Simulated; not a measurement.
# Zr7HO16 at 3 levels of theory: results, times and hardware

The system is a supercell of composition Zr7HO16 with a charge of −1 per cell. A run at the HSE06 level (24 atoms, 1×1×1 shifted k mesh) finished in 26 s, on one NVIDIA H100 GPU and 2 threads of an AMD EPYC 7R13 (Zen 3), building on an earlier run. Every run below took under a minute.

Cell: 24 atoms, edges of 7.511, 6.818 and 7.376 Å, angles of 63.8°, 65.7° and 61.7°, 12.02 Å³ per atom. Single points with forces, run with an electronic-structure code. Settings: a 1×1×1 shifted k mesh; no spin polarisation. Each run used one NVIDIA H100 GPU and 2 threads of an AMD EPYC 7R13 (Zen 3).
- PBE (plane waves to 550 eV with PAW (an earlier set)): 3.1 s; gap 0.06 eV, largest force 0.019 eV/Å
- r²SCAN (plane waves to 500 eV with PAW (an earlier set)): 11 s; gap 0.08 eV, largest force 0.439 eV/Å
- HSE06 (plane waves to 420 eV with PAW (an earlier set); started from an earlier run; also populations and analysis of states): 26 s; gap 0.74 eV, largest force 0.654 eV/Å

No ratio to PBE is drawn for r²SCAN or HSE06, since the runs differ in settings. At one k point in this cell, the results of HSE06 may be off.

Times are wall-clock times, each measured once on a shared host, where other jobs can slow it. Other jobs may have used the GPU too. The program was a development build of December 2026, and later builds may differ in speed. Gaps lie between the cell's highest filled and lowest empty level on the k mesh. The 1×1×1 mesh is coarse, and a denser one would cost more. The results hold for the settings shown, and need not be converged.
